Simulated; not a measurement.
Timings for GeH7O: PBE, CCSD(T) and more

GeH7O (SMILES [GeH4].[OH3+]) has 9 atoms, and is taken here with a charge of +1 and with spin multiplicity 1. A run at the CCSD(T)/def2-TZVPPD level (213 basis functions) finished in 42 s, on 4 threads of an Arm Neoverse V2. Every run below took under a minute.

Neighbour distances: Ge–H 1.52 to 1.61 Å, O–H 0.97 to 1.07 Å. No bond of normal length joins H3O and GeH4, which come within 1.20 Å. Single points, computed with an electronic-structure code. Each one ran with 4 threads of an Arm Neoverse V2.

Method     Basis                        Energy (hartree)  Correlation energy (hartree)  Wall time  Notes
PBE-D4     def2-TZVPPD (213 functions)  −2155.74526       –                             1.1 s
revPBE-D4  def2-TZVPPD (213 functions)  −2155.97869       –                             1.0 s
B97M-V     def2-TZVPPD (213 functions)  −2155.74158       –                             4.1 s
r²SCAN-D4  def2-TZVPPD (213 functions)  −2156.10155       –                             2.2 s
HF         STO-3G (30 functions)        −2129.42034       –                             0.10 s
B3LYP-D4   def2-TZVPPD (213 functions)  −2156.21336       –                             1.6 s
HSE06-D4   def2-TZVPPD (213 functions)  −2155.80111       –                             1.6 s
ωB97M-V    def2-TZVPPD (213 functions)  −2155.98071       –                             4.0 s
B2PLYP     def2-TZVPPD (213 functions)  −2155.72435       –                             2.5 s      10 frozen orbitals
MP2        def2-QZVPPD (392 functions)  −2154.90860       −0.82925                      8.0 s      10 frozen orbitals
CCSD(T)    def2-TZVPPD (213 functions)  −2154.62500       −0.59119                      42 s       10 frozen orbitals

At the same numerical settings on the same kind of machine, ωB97M-V/def2-TZVPPD took about 3.8 times as long as PBE-D4/def2-TZVPPD, B2PLYP/def2-TZVPPD about 2.3 times and CCSD(T)/def2-TZVPPD about 40 times. No ratio to PBE-D4/def2-TZVPPD is drawn for MP2/def2-QZVPPD, since the runs differ in settings.

The CCSD(T)/def2-TZVPPD run was launched with:
    dft run in.yaml --threads 4 --pin off --events-out ev --progress --plain --max-ram 9574MiB

Each time is the wall time of a single run on a shared host, where other jobs can slow it. The program was a development build of December 2026, and later builds may differ in speed. Unless noted, its times include a search for a lower state from other starts. The results hold for the settings shown, and need not be converged.
